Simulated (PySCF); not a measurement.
# The cost of calculations on C6H9NS

C6H9NS (SMILES CN=CC1CC=CS1) has 17 atoms, and is taken here as neutral and with spin multiplicity 1. An NMR calculation at the PBE0/pcSseg-1 level (188 basis functions) finished in 30 s in PySCF, on 1 thread of an AMD EPYC 7R13 (Zen 3). Every run below took under a minute.

Neighbour distances: C–S 1.75 to 1.85 Å, C–N 1.25 to 1.43 Å, C–C 1.32 to 1.54 Å, C–H 1.07 to 1.10 Å. NMR calculations, run with PySCF 2.14.0 (with in-house routines). Settings: density fitting. Each run used 1 thread of an AMD EPYC 7R13 (Zen 3).
- LDA (IGLO-II, 243 functions): 36 s; mean C shielding 85.9 ppm, mean H shielding 27.06 ppm, HOMO–LUMO gap 3.32 eV
- PBE0 (pcSseg-1, 188 functions; also field gradients): 30 s; mean C shielding 91.6 ppm, mean H shielding 27.28 ppm, HOMO–LUMO gap 5.65 eV
- mPW1PW91 (cc-pVDZ, 161 functions): 21 s; mean C shielding 107.1 ppm, mean H shielding 27.45 ppm, HOMO–LUMO gap 5.70 eV

No ratio to LDA/IGLO-II is drawn for PBE0/pcSseg-1 or mPW1PW91/cc-pVDZ, since the runs differ in settings.

Times are wall-clock times, each measured once on a shared host, where other jobs can slow it. The results hold for the settings shown, and need not be converged.
